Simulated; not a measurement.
# What PBE and PBE0 cost for BaHO

BaHO has 3 atoms, and is taken here with a charge of +1 and with spin multiplicity 3, which need not be its ground state. A run at the PBE0-D4/def2-SVP level (49 basis functions) took 2.6 s, on 2 threads of an Arm Neoverse V1.

Neighbour distances: Ba–O 2.73 Å, O–H 0.97 Å. Single points, run with an electronic-structure code. Settings: unrestricted; core potential. Hardware for each run: 2 threads of an Arm Neoverse V1.

| Method | Basis | Energy (hartree) | Wall time | Notes |
| --- | --- | --- | --- | --- |
| LDA | def2-TZVPP | −100.40763 | 4.0 s |  |
| PBE-D4 | def2-TZVPP | −100.98624 | 9.8 s |  |
| r²SCAN-D4 | def2-TZVPP | −101.02636 | 28 s |  |
| B3LYP-D4 | def2-TZVPP | −101.06903 | 2.6 s |  |
| PBE0-D4 | def2-SVP (49 functions) | −100.85399 | 2.6 s |  |
| ωB97M-V | def2-TZVPP | −100.95401 | 21 s |  |
| B2PLYP | def2-TZVPP | −100.91822 | 6.7 s | 1 frozen orbital |

No ratio to PBE-D4/def2-TZVPP is drawn for the higher levels, because of different settings or searches for a lower state.

The PBE0-D4/def2-SVP run was launched with `dft run input.yaml --threads 2 --pin off --max-ram 5120MiB --backend cpu --events-out ev --progress --plain --runs-dir out`.

Each time is the wall time of a single run on a host shared with other jobs, which makes it rough. The times of the program are those of a development build of December 2026. Unless noted, its times include a search for a lower state from other starts. Results belong to these settings; their convergence is not shown here.
